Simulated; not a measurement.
NaSiHSO: results and run times by method

NaSiHSO (SMILES S[Si+]1[O][Na-]1) has 5 atoms, and is taken here as neutral and with spin multiplicity 1. A run at the r²SCAN-D4/def2-SVP level (70 basis functions) finished in 4.2 s, on 1 thread of an Intel Xeon at 2.5 GHz (Skylake/Cascade Lake).

Neighbour distances include: Si–S 2.21 Å, Na–Si 2.65 Å, Si–O 1.54 Å, Na–O 1.90 Å. Single points, run with an electronic-structure code. Each run used 1 thread of an Intel Xeon at 2.5 GHz (Skylake/Cascade Lake).

Method     Basis                    Energy (hartree)  Wall time  Notes
r²SCAN-D4  def2-SVP (70 functions)  −925.41981        4.2 s      no search from other starts
HF         STO-3G (33 functions)    −913.04851        0.57 s

No ratio is drawn from the two times, since the runs differ in settings.

The r²SCAN-D4/def2-SVP run was launched with:
    dft run input.yaml --threads 1 --pin off --max-ram 2610MiB --events-out events.jsonl --progress --plain --runs-dir runs

Each time is the wall time of a single run on a host shared with other jobs, which makes it rough. The times of the program are those of a development build of December 2026. Unless noted, its times include a search for a lower state from other starts. Results belong to these settings; their convergence is not shown here.
